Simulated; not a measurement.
# The cost of calculations on MnIr2Al

The system is a crystal of composition MnIr2Al. A relaxation of cell and atoms at the r²SCAN level (4 atoms, 14×14×14 k mesh) finished in 4.1 min, on 1 thread of an Arm Neoverse V2.

Starting cell: 4 atoms, space group Fm-3m, edges of 4.264 Å, angles of 60°, 13.70 Å³ per atom. Relaxations of cell and atoms, run with an electronic-structure code. Further output: populations. Settings: a 14×14×14 k mesh; spin-polarised.

| Method | Basis | Relaxed volume (Å³/atom) | Gap (eV) | Net moment (μB) | Wall time | Hardware |
| --- | --- | --- | --- | --- | --- | --- |
| PBE | PAW, 420 eV | 13.87 | none | 4.01 | 27 s | 1 thread, AMD EPYC 9R45 (Zen 5) |
| r²SCAN | PAW, 500 eV | 13.67 | none | 4.07 | 4.1 min | 1 thread, Arm Neoverse V2 |

No cost ratio is given, since the runs differ in hardware and settings.

The r²SCAN run was launched with `dft run input.yaml --threads 1 --pin off --max-ram 2560MiB --backend cpu --events-out ev --progress --plain --runs-dir out`.

Times are wall-clock times, each measured once on a shared host, where other jobs can slow it. The program was a development build of December 2026, and later builds may differ in speed. With spin, its times can include a search for a lower state. Some runs may not have reached the lowest state. The results hold for the settings shown, and need not be converged.
